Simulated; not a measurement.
The cost of calculations on B2Br4

B2Br4 has 6 atoms, and is taken here as neutral and with spin multiplicity 1. A run at the CCSD(T)/def2-SVP level (156 basis functions) finished in 23 s, on 4 threads of an Intel Xeon 6975P-C (Granite Rapids), building on an earlier run. Every run below took under a minute.

Neighbour distances: B–Br 1.91 Å, B–B 1.68 Å. Single points, run with an electronic-structure code. Settings: no search from other starts. Each one ran with 4 threads of an Intel Xeon 6975P-C (Granite Rapids).

Method      Basis                      Energy (hartree)  Correlation energy (hartree)  HOMO–LUMO gap (eV)  Wall time  Notes
PBE-D4      def2-TZVP (254 functions)  −10344.86292      –                             3.70                1.7 s      started from an earlier run
r²SCAN-D4   def2-TZVP (254 functions)  −10346.38870      –                             4.20                3.6 s      started from an earlier run
HF          def2-TZVP (254 functions)  −10339.18472      –                             12.27               5.5 s      started from an earlier run
B3LYP-D4    6-31G (126 functions)      −10345.08726      –                             5.42                1.6 s
r²SCAN0-D4  def2-TZVP (254 functions)  −10346.38100      –                             6.07                6.5 s      started from an earlier run
ωB97M-V     def2-TZVP (254 functions)  −10345.88553      –                             9.87                11 s       started from an earlier run
MP2         def2-TZVP (254 functions)  −10340.47100      −1.28608                      –                   5.5 s      38 frozen orbitals; started from an earlier run
RPA@PBE     def2-TZVP (254 functions)  −10341.02429      −1.92456                      –                   4.6 s      38 frozen orbitals; started from an earlier run
CCSD(T)     def2-SVP (156 functions)   −10338.99356      −1.11939                      –                   23 s       38 frozen orbitals; started from an earlier run

No ratio to PBE-D4/def2-TZVP is drawn for the higher levels, because of different settings or a start from an earlier run.

The CCSD(T)/def2-SVP run was launched with:
    dft run in.yaml --threads 4 --pin off --events-out ev --progress --plain --max-ram 8704MiB

Times are wall-clock times, each measured once on a host shared with other jobs, which makes it rough. The times of the program are those of a development build of December 2026. Results belong to these settings; their convergence is not shown here.
